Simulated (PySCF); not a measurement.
# Si2PH6F: results and run times by method

Si2PH6F has 10 atoms, and is taken here as neutral and with spin multiplicity 1. An NMR calculation at the PBE0/pcSseg-1 level (119 basis functions) took 11 s in PySCF, on 1 thread of an Arm Neoverse V2. Every run below took under a minute.

Neighbour distances: Si–P 2.24 to 2.33 Å, P–F 1.81 Å, Si–H 1.34 to 1.77 Å. No bond of normal length joins Si2PH5F and H, which come within 1.89 Å. TDDFT calculation with polarisability and fields on a grid, run with PySCF 2.14.0 (with in-house routines). Settings: def2-SVPD (143 functions); density fitting. CAM-B3LYP (5 singlets and 2 triplets) took 13 s on 1 thread of an Arm Neoverse V2. Result: lowest singlet excitation 3.19 eV, HOMO–LUMO gap 6.99 eV.

The geometry is the same as above. NMR calculation with field gradients, a triplet excitation and fields on a grid, computed with PySCF 2.14.0 (with in-house routines). Settings: pcSseg-1 (119 functions); density fitting. PBE0 took 11 s on 1 thread of an Arm Neoverse V2. Result: mean H shielding 24.76 ppm, HOMO–LUMO gap 4.67 eV.

Times are wall-clock times, each measured once on a shared host, where other jobs can slow it. The results hold for the settings shown, and need not be converged.
